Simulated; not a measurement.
# The cost of calculations on C2H4AlNOS

C2H4AlNOS (SMILES N=C1O[CH2][AlH][S]1) has 10 atoms, and is taken here as neutral and with spin multiplicity 1. A geometry optimisation at the B3LYP-D4/def2-SVP level (112 basis functions) took 1.7 min, on 1 thread of an AMD EPYC 7R43 (Zen 3). Every run below took under five minutes.

Neighbour distances at the start include: Al–S 2.18 Å, C–S 1.86 Å, Al–C 1.99 Å, C–O 1.35 to 1.43 Å. Geometry optimisation, computed with an electronic-structure code. Settings: def2-SVP (112 functions). B3LYP-D4 took 1.7 min on 1 thread of an AMD EPYC 7R43 (Zen 3). Result: energy −848.91715 hartree, dipole 3.88 D.

Neighbour distances at the start include: Al–S 2.25 Å, C–S 1.82 Å, Al–C 1.92 Å, C–O 1.40 to 1.41 Å. Geometry optimisation, computed with an electronic-structure code. Settings: STO-3G (42 functions); no search from other starts. r²SCAN took 28 s on 1 thread of an Intel Xeon Platinum 8488C (Sapphire Rapids). Result: energy −839.09459 hartree, dipole 4.93 D.

The B3LYP-D4/def2-SVP run was launched with `dft run input.yaml --threads 1 --pin off --max-ram 2560MiB --backend cpu --events-out ev --progress --plain --runs-dir out`.

Each time is the wall time of a single run on a shared host, where other jobs can slow it. The program was a development build of December 2026, and later builds may differ in speed. Unless noted, its times include a search for a lower state from other starts. The results hold for the settings shown, and need not be converged.
